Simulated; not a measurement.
# Li64O31 at 2 levels of theory: results, times and hardware

The system is a supercell of composition Li64O31. A run at the HSE06 level (95 atoms, 1×1×1 shifted k mesh) took 33 s, on one NVIDIA H100 GPU and 2 threads of an AMD EPYC 7R13 (Zen 3).

Cell: 95 atoms, edges of 9.160 Å, angles of 90°, 8.09 Å³ per atom. Single points with forces, populations and analysis of states, computed with an electronic-structure code. Settings: a 1×1×1 shifted k mesh; no spin polarisation; symmetry off. Each one ran with one NVIDIA H100 GPU and 2 threads of an AMD EPYC 7R13 (Zen 3).

| Method | Basis | Gap (eV) | Largest force (eV/Å) | Wall time |
| --- | --- | --- | --- | --- |
| r²SCAN | PAW, 500 eV | 3.27 | 0.022 | 8.9 s |
| HSE06 | PAW, 420 eV | 3.73 | 0.015 | 33 s |

No cost ratio is given, since the runs differ in settings.

The HSE06 run was launched with `dft run in.yaml --threads 2 --pin off --max-ram 20900MiB --runs-dir r --events-out ev --progress --plain --backend cuda --devices 0, --max-vram 18GiB`.

Times are wall-clock times, each measured once on a host shared with other jobs, which makes it rough. Other jobs may have used the GPU too. The times of the program are those of a development build of December 2026. Gaps lie between the cell's highest filled and lowest empty level on the k mesh. The results hold for the settings shown, and need not be converged.
